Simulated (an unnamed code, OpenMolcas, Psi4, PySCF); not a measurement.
CClFInN: results and run times by method

CClFInN (SMILES N#[C][In]([F])[Cl]) has 5 atoms, and is taken here as neutral and with spin multiplicity 1. A run at the CCSD(T)/def2-SVP level (86 basis functions) took 53 s in the unnamed code, on 1 thread of an Arm Neoverse N1.

Neighbour distances: In–Cl 2.28 Å, In–F 1.92 Å, In–C 2.08 Å, C–N 1.15 Å. Single points, run with the unnamed code. Settings: def2-SVP (86 functions); core potential. Each run used 1 thread of an Arm Neoverse N1.

Method    Energy (hartree)  Correlation energy (hartree)  HOMO–LUMO gap (eV)  Wall time  Notes
PBE       −842.39441        –                             4.78                12 s
revPBE    −842.69104        –                             4.85                12 s
r²SCAN    −842.73130        –                             5.39                26 s
HF        −840.23190        –                             13.44               5.7 s
BHLYP     −842.61436        –                             9.23                16 s
HSE06     −842.41076        –                             6.41                16 s
PBE0      −842.42799        –                             7.19                14 s
PBE-QIDH  −841.98268        –                             –                   22 s       12 frozen orbitals
MP2       −840.90287        −0.67096                      –                   7.2 s      12 frozen orbitals
RPA@PBE   −841.19264        −1.02155                      –                   23 s       12 frozen orbitals
CCSD(T)   −840.94270        −0.71080                      –                   53 s       12 frozen orbitals

On like hardware and at like settings, PBE0 took about 1.2 times as long as PBE, PBE-QIDH about 1.9 times and MP2 about 0.62 times. A ratio under one can come from fewer iterations or a quieter host. No ratio to PBE is drawn for RPA@PBE or CCSD(T), because of different settings or searches for a lower state. MP2 gives 94 % of the correlation energy of CCSD(T).

The geometry is the same as above. Single points, computed with Psi4 1.11. Settings: def2-SVP (86 functions); core potential.

Method   Energy (hartree)  Correlation energy (hartree)  HOMO–LUMO gap (eV)  Dipole (D)  Hardware                                               Notes
PBE      −842.39441        –                             4.78                1.41        1 thread, AMD EPYC 7R43 (Zen 3)
r²SCAN   −842.73139        –                             5.39                1.38        1 thread, AMD EPYC 7R43 (Zen 3)
HF       −840.23190        –                             13.44               1.46        1 thread, Intel Xeon Platinum 8488C (Sapphire Rapids)  also forces
B3LYP    −842.85996        –                             6.55                1.50        1 thread, AMD EPYC 7R43 (Zen 3)
B2PLYP   −842.21014        –                             –                   –           1 thread, Intel Xeon 6975P-C (Granite Rapids)          12 frozen orbitals; density fitting for correlation
MP2      −840.90287        −0.67096                      –                   –           1 thread, Intel Xeon Platinum 8488C (Sapphire Rapids)  12 frozen orbitals
MP3      −840.90791        −0.67600                      –                   –           1 thread, Intel Xeon 6975P-C (Granite Rapids)          12 frozen orbitals
CCSD(T)  −840.94270        −0.71080                      –                   –           1 thread, Intel Xeon Platinum 8488C (Sapphire Rapids)  12 frozen orbitals

MP2 gives 94 % of the correlation energy of CCSD(T).

The geometry is the same as above. Single points, run with PySCF 2.14.0. Settings: def2-SVP (86 functions); core potential. Hardware for each run: 1 thread of an Intel Xeon at 2.7 GHz.

Method   Energy (hartree)  Correlation energy (hartree)  HOMO–LUMO gap (eV)  Dipole (D)  Notes
PBE      −842.39441        –                             4.78                1.41
r²SCAN   −842.73128        –                             5.39                1.38
HF       −840.23190        –                             13.44               1.46        also forces
PBE0     −842.42798        –                             7.19                1.42
B2PLYP   −842.21011        –                             –                   –           12 frozen orbitals
CCSD(T)  −840.94270        −0.71080                      –                   –           12 frozen orbitals

The geometry is the same as above. Single points, run with OpenMolcas 26.06. Settings: def2-SVP (86 functions); core potential. Hardware for each run: 1 thread of an Intel Xeon 6975P-C (Granite Rapids).

Method   Energy (hartree)  Correlation energy (hartree)  HOMO–LUMO gap (eV)  Dipole (D)  Notes
PBE      −842.39441        –                             4.78                1.41        also forces
r²SCAN   −842.73119        –                             5.39                1.38        also forces
HF       −840.23190        –                             13.44               1.46        also forces
PBE0     −842.42798        –                             7.19                1.42        also forces
B2PLYP   −842.21011        –                             –                   –           12 frozen orbitals
MP2      −840.90287        −0.67096                      –                   –           12 frozen orbitals
CCSD(T)  −840.94270        −0.71080                      –                   –           12 frozen orbitals

MP2 gives 94 % of the correlation energy of CCSD(T).

The CCSD(T) (unnamed code) run was launched with:
    dft run input.yaml --threads 1 --pin off --max-ram 3480MiB --events-out events.jsonl --progress --plain --runs-dir runs

Each time is the wall time of a single run on a shared host, where other jobs can slow it. The unnamed code was a development build of December 2026, and later builds may differ in speed. Unless noted, its times include a search for a lower state from other starts. Results belong to these settings; their convergence is not shown here.
